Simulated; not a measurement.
Timings for HgCd3Te4: PBE and r²SCAN

The system is a crystal of composition HgCd3Te4. A run at the r²SCAN level (8 atoms, 6×6×6 k mesh) finished in 94 s, on 2 threads of an Arm Neoverse V1. Every run below took under five minutes.

Cell: 8 atoms, space group I-42m, edges of 8.036 Å, angles of 131.8°, 131.8° and 70.5°, 35.31 Å³ per atom. Single points with forces, stress and bands on a path, computed with an electronic-structure code. Settings: a 6×6×6 k mesh; no spin polarisation. Each one ran with 2 threads of an Arm Neoverse V1.

Method  Basis        Gap (eV)  Pressure (GPa)  Largest force (eV/Å)  Wall time
PBE     PAW, 420 eV  0.28      1.1             0.020                 48 s
r²SCAN  PAW, 500 eV  0.72      0.0             0.001                 94 s

No cost ratio is given, since the runs differ in settings.

The r²SCAN run was launched with:
    dft run input.yaml --threads 2 --pin off --max-ram 3686MiB --backend cpu --events-out ev --progress --plain --runs-dir out

Each time is the wall time of a single run on a shared host, where other jobs can slow it. The program was a development build of December 2026, and later builds may differ in speed. Gaps are read on the k mesh, which can miss the band edges. Results belong to these settings; their convergence is not shown here.
